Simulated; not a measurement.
# How long does r²SCAN take for WMoC2?

The system is a crystal of composition WMoC2. A relaxation of cell and atoms at the r²SCAN level (8 atoms, 10×10×8 k mesh) finished in 8.5 min, on 1 thread of an Arm Neoverse V1.

Starting cell: 8 atoms, space group Cmc2_1, edges of 4.058, 4.058 and 5.043 Å, angles of 90°, 90° and 91.7°, 10.38 Å³ per atom. Relaxation of cell and atoms, run with an electronic-structure code. Settings: plane waves to 500 eV with PAW; a 10×10×8 k mesh; no spin polarisation. r²SCAN took 8.5 min on 1 thread of an Arm Neoverse V1. Result: relaxed volume 10.38 Å³/atom, no gap.

Starting cell: 8 atoms, space group Pmm2, edges of 4.070, 4.070 and 5.056 Å, angles of 90°, 90° and 91.7°, 10.46 Å³ per atom. Relaxation of cell and atoms, run with an electronic-structure code. Settings: plane waves to 420 eV with PAW; a 10×10×8 k mesh; no spin polarisation. PBE took 93 s on 1 thread of an Intel Xeon 6975P-C (Granite Rapids). Result: relaxed volume 10.47 Å³/atom, no gap.

The r²SCAN run was launched with `dft run input.yaml --threads 1 --pin off --max-ram 2560MiB --backend cpu --events-out ev --progress --plain --runs-dir out`.

Each time is the wall time of a single run on a shared host, where other jobs can slow it. The program was a development build of December 2026, and later builds may differ in speed. The results hold for the settings shown, and need not be converged.
